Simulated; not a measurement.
# Timings for Al16O23Cl: PBE, HSE06 and more

The system is a supercell of composition Al16O23Cl with a charge of −1 per cell. A run at the HSE06 level (40 atoms, 1×1×1 shifted k mesh) took 17 s, on 8 threads of an Arm Neoverse V2, building on an earlier run.

Cell: 40 atoms, edges of 5.181, 10.361 and 10.361 Å, angles of 55.3°, 8.76 Å³ per atom. Single points with forces, run with an electronic-structure code. Settings: a 1×1×1 shifted k mesh; no spin polarisation. Each run used 8 threads of an Arm Neoverse V2.

| Method | Basis | Gap (eV) | Largest force (eV/Å) | Wall time | Notes |
| --- | --- | --- | --- | --- | --- |
| PBE | PAW (an earlier set), 550 eV | 1.07 | 0.013 | 2.6 s |  |
| r²SCAN | PAW (an earlier set), 500 eV | 1.00 | 0.171 | 3.6 s |  |
| HSE06 | PAW (an earlier set), 420 eV | 1.53 | 0.190 | 17 s | started from an earlier run; also populations and analysis of states |

No ratio to PBE is drawn for r²SCAN or HSE06, since the runs differ in settings. At one k point in this cell, the results of HSE06 may be off.

The HSE06 run was launched with `dft run input.yaml --threads 8 --pin off --max-ram 18841MiB --backend cpu --events-out ev --progress --plain --runs-dir out`.

Each time is the wall time of a single run on a shared host, where other jobs can slow it. The program was a development build of December 2026, and later builds may differ in speed. Gaps lie between the cell's highest filled and lowest empty level on the k mesh. The 1×1×1 mesh is coarse, and a denser one would cost more. Results belong to these settings; their convergence is not shown here.
